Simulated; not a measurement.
Timings for C2H3N: PBE, CCSD(T) and more

C2H3N (SMILES C1=CN1) has 6 atoms, and is taken here as neutral and with spin multiplicity 1. A run at the CCSD(T)/def2-TZVPP level (135 basis functions) took 6.5 s, on 2 threads of an Arm Neoverse V2.

Neighbour distances: C–N 1.50 Å, C–C 1.27 Å, N–H 1.02 Å, C–H 1.07 Å. Single points, run with an electronic-structure code. Each run used 2 threads of an Arm Neoverse V2.

Method     Basis                       Energy (hartree)  Correlation energy (hartree)  HOMO–LUMO gap (eV)  Wall time  Notes
LDA        def2-TZVPP (135 functions)  −131.50594        –                             3.35                0.45 s
PBE-D4     def2-TZVPP (135 functions)  −132.51685        –                             –                   0.75 s
B97M-V     def2-TZVPP (135 functions)  −132.66960        –                             4.14                3.1 s
r²SCAN-D4  def2-TZVPP (135 functions)  −132.59757        –                             –                   1.4 s
B3LYP-D4   def2-TZVPP (135 functions)  −132.68460        –                             –                   0.85 s
HSE06-D4   def2-TZVPP (135 functions)  −132.51273        –                             5.09                0.95 s
PBE0-D4    def2-TZVPP (135 functions)  −132.52021        –                             5.89                0.85 s
PBE-QIDH   def2-TZVPP (135 functions)  −132.49245        –                             –                   1.4 s      3 frozen orbitals
MP2        def2-QZVPP (261 functions)  −132.39797        −0.55897                      –                   4.4 s      3 frozen orbitals
RPA@PBE    def2-TZVPP (135 functions)  −132.63952        −0.83291                      –                   1.4 s      3 frozen orbitals
CCSD(T)    def2-TZVPP (135 functions)  −132.39893        −0.56615                      –                   6.5 s      3 frozen orbitals

With matching settings and hardware, PBE-QIDH/def2-TZVPP took about 0.47 times as long as B97M-V/def2-TZVPP, RPA@PBE/def2-TZVPP about 0.44 times and CCSD(T)/def2-TZVPP about 2.1 times. A ratio under one can come from fewer iterations or a quieter host. No ratio to B97M-V/def2-TZVPP is drawn for the other higher levels, because of different settings or a very short run.

Neighbour distances at the start: C–N 1.52 Å, C–C 1.29 Å, N–H 1.04 Å, C–H 1.09 Å. Geometry optimisations, computed with an electronic-structure code. Settings: def2-SVPD (84 functions).

Method   Energy (hartree)  Correlation energy (hartree)  Dipole (D)  Wall time  Hardware
PBE0-D4  −132.37890        –                             1.91        13 s       1 thread, Arm Neoverse V1
MP2      −132.13556        −0.45175                      –           15 s       1 thread, Arm Neoverse V2

No ratio is drawn from the two times, since the runs differ in hardware.

The CCSD(T)/def2-TZVPP run was launched with:
    dft run in.yaml --threads 2 --pin off --events-out ev --progress --plain --max-ram 4352MiB

Each time is the wall time of a single run on a shared host, where other jobs can slow it. The times of the program are those of a development build of December 2026. Unless noted, its times include a search for a lower state from other starts. Results belong to these settings; their convergence is not shown here.
